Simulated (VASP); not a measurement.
# How long does PBE0 take for TbHg?

The system is a crystal of composition TbHg. A run at the PBE0 level (2 atoms, 3×3×3 k mesh) finished in 15 min in VASP, with 1 MPI rank on an Intel Xeon Platinum 8488C (Sapphire Rapids).

Starting cell: 2 atoms, space group Pm-3m, edges of 3.678 Å, angles of 90°, 24.88 Å³ per atom. Relaxations of cell and atoms, run with VASP 6.6.1. Further output: populations. Settings: spin-polarised. Each one ran with 1 MPI rank on an Intel Xeon Platinum 8488C (Sapphire Rapids).

| Method | Basis | k mesh | Relaxed volume (Å³/atom) | Gap (eV) | Net moment (μB) | Wall time |
| --- | --- | --- | --- | --- | --- | --- |
| LDA | PAW (Hg, Tb), 600 eV | 5×5×5 | 24.19 | none | 5.88 | 2.8 min |
| r²SCAN | PAW (Hg, Tb), 800 eV | 7×7×7 | 25.67 | none | 6.47 | 42 min |

No cost ratio is given, since the runs differ in settings. The time of r²SCAN includes a first relaxation with PBE, which took 18 min. A busy host probably lengthened the run of r²SCAN.

Another cell: 2 atoms, space group Pm-3m, edges of 3.652 Å, angles of 90°, 24.36 Å³ per atom. Single point with populations, run with VASP 6.6.1. Settings: plane waves to 520 eV with PAW (Hg, Tb); a 3×3×3 k mesh; spin-polarised. PBE0 took 15 min with 1 MPI rank on an Intel Xeon Platinum 8488C (Sapphire Rapids). Result: no gap, pressure 4.0 GPa, net moment 6.48 μB.

The time of PBE0 includes a first step with PBE, which took 40 s. A busy host probably lengthened the run of PBE0.

Each step of the PBE0 run was launched with `mpirun -np 1 vasp_std > vasp.out`.

Each time is the wall time of a single run on a shared host, where other jobs can slow it. The 3×3×3 mesh is coarse, and a denser one would cost more. Some runs may not have reached the lowest state. The results hold for the settings shown, and need not be converged.
